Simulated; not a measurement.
# KAu5: results and run times by method

The system is a crystal of composition KAu5. A relaxation of cell and atoms at the r²SCAN level (6 atoms, 9×9×8 k mesh) needed 2.8 min, on 1 thread of an Arm Neoverse V2. Every run below took under five minutes.

Starting cell: 6 atoms, space group P6/mmm, edges of 5.734, 5.734 and 4.521 Å, angles of 90°, 90° and 120°, 21.45 Å³ per atom. Relaxations of cell and atoms, run with an electronic-structure code. Settings: no spin polarisation. Each one ran with 1 thread of an Arm Neoverse V2.
- PBE-D3(BJ) (plane waves to 420 eV with PAW; 12×12×8 mesh): 3.4 min; relaxed volume 21.13 Å³/atom, no gap
- r²SCAN (plane waves to 500 eV with PAW; 9×9×8 mesh): 2.8 min; relaxed volume 21.38 Å³/atom, no gap

No cost ratio is given, since the runs differ in settings.

The r²SCAN run was launched with `dft run input.yaml --threads 1 --pin off --max-ram 2560MiB --backend cpu --events-out ev --progress --plain --runs-dir out`.

Each time is the wall time of a single run on a shared host, where other jobs can slow it. The program was a development build of December 2026, and later builds may differ in speed. Results belong to these settings; their convergence is not shown here.
